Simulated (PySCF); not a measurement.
# Timings for CH10O2Si3: ωB97X-D and PBE0

CH10O2Si3 (SMILES CO[SiH]([SiH3])O[SiH3]) has 16 atoms, and is taken here as neutral and with spin multiplicity 1. An NMR calculation at the PBE0/pcSseg-1 level (173 basis functions) finished in 39 s in PySCF, on 1 thread of an Arm Neoverse N1. Every run below took under a minute.

Neighbour distances include: Si–Si 2.34 Å, Si–O 1.66 Å, C–O 1.40 Å, Si–H 1.49 to 1.50 Å. NMR calculations, run with PySCF 2.14.0 (with in-house routines). Settings: pcSseg-1 (173 functions); density fitting. Each one ran with 1 thread of an Arm Neoverse N1.
- PBE0 (continuum solvent, cyclohexane): 39 s; mean C shielding 129.7 ppm, mean H shielding 27.08 ppm, HOMO–LUMO gap 7.81 eV
- ωB97X-D: 50 s; mean C shielding 129.9 ppm, mean H shielding 27.26 ppm, HOMO–LUMO gap 11.37 eV

No cost ratio is given, since the runs differ in settings.

Times are wall-clock times, each measured once on a host shared with other jobs, which makes it rough. Results belong to these settings; their convergence is not shown here.
